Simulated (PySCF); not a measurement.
# C6H9ClO: results and run times by method

C6H9ClO (SMILES ClCC1CCC2OC12) has 17 atoms, and is taken here as neutral and with spin multiplicity 1. An NMR calculation at the PBE0/pcSseg-1 level (188 basis functions) needed 80 s in PySCF, on 1 thread of an AMD EPYC.

Neighbour distances: C–Cl 1.78 Å, C–O 1.40 Å, C–C 1.46 to 1.54 Å, C–H 1.08 to 1.09 Å. NMR calculations, computed with PySCF 2.14.0 (with in-house routines). Settings: density fitting. Each one ran with 1 thread of an AMD EPYC.
- OLYP (pcSseg-0, 94 functions; also field gradients): 48 s; mean C shielding 144.4 ppm, mean H shielding 31.00 ppm, HOMO–LUMO gap 6.23 eV
- B97-2 (pcSseg-0, 94 functions): 22 s; mean C shielding 149.9 ppm, mean H shielding 31.09 ppm, HOMO–LUMO gap 8.56 eV
- PBE0 (pcSseg-1, 188 functions; also field gradients): 80 s; mean C shielding 143.9 ppm, mean H shielding 29.36 ppm, HOMO–LUMO gap 8.53 eV

No ratio to OLYP/pcSseg-0 is drawn for B97-2/pcSseg-0 or PBE0/pcSseg-1, since the runs differ in settings.

Times are wall-clock times, each measured once on a shared host, where other jobs can slow it. Results belong to these settings; their convergence is not shown here.
